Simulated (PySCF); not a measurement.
# C8H12: results and run times by method

C8H12 (SMILES C=CC1(C)CC12CC2) has 20 atoms, and is taken here as neutral and with spin multiplicity 1. An NMR calculation at the PBE0/pcSseg-1 level (196 basis functions) finished in 40 s in PySCF, on 1 thread of an Intel Xeon at 2.6 GHz. Every run below took under a minute.

Neighbour distances: C–C 1.32 to 1.53 Å, C–H 1.08 to 1.09 Å. NMR calculations with field gradients, run with PySCF 2.14.0 (with in-house routines). Settings: density fitting. Hardware for each run: 1 thread of an Intel Xeon at 2.6 GHz.
- BHandHLYP (3-21G, 96 functions; continuum solvent, dimethylsulfoxide): 8.0 s; mean C shielding 167.6 ppm, mean H shielding 31.13 ppm, HOMO–LUMO gap 9.79 eV
- PBE0 (pcSseg-1, 196 functions; also fields on a grid): 40 s; mean C shielding 139.0 ppm, mean H shielding 29.63 ppm, HOMO–LUMO gap 7.29 eV
- ωB97X-D (pcSseg-1, 196 functions): 40 s; mean C shielding 139.3 ppm, mean H shielding 29.76 ppm, HOMO–LUMO gap 10.90 eV

No ratio to BHandHLYP/3-21G is drawn for PBE0/pcSseg-1 or ωB97X-D/pcSseg-1, since the runs differ in settings.

Each time is the wall time of a single run on a host shared with other jobs, which makes it rough. Results belong to these settings; their convergence is not shown here.
